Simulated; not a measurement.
# GaSi2H4F at 2 levels of theory: results, times and hardware

GaSi2H4F has 8 atoms, and is taken here as neutral and with spin multiplicity 1. A run at the r²SCAN-D4/def2-SVP level (102 basis functions) finished in 0.98 s, on 2 threads of an Intel Xeon 6975P-C (Granite Rapids). Every run below took under ten seconds.

Neighbour distances: Ga–F 1.89 Å, Si–Si 2.28 Å, Si–H 1.47 to 1.53 Å. No bond of normal length joins GaF and Si2H4, which come within 2.58 Å. Single points, run with an electronic-structure code. Hardware for each run: 2 threads of an Intel Xeon 6975P-C (Granite Rapids).
- r²SCAN-D4 (def2-SVP, 102 functions; no search from other starts): 0.98 s; energy −2605.44403 hartree, HOMO–LUMO gap 2.14 eV
- HF (STO-3G, 45 functions): 0.70 s; energy −2572.27300 hartree

No ratio is drawn from the two times, since the runs differ in settings.

The r²SCAN-D4/def2-SVP run was launched with `dft run input.yaml --threads 2 --pin off --max-ram 4350MiB --events-out events.jsonl --progress --plain --runs-dir runs`.

Times are wall-clock times, each measured once on a shared host, where other jobs can slow it. The times of the program are those of a development build of December 2026. Unless noted, its times include a search for a lower state from other starts. Results belong to these settings; their convergence is not shown here.
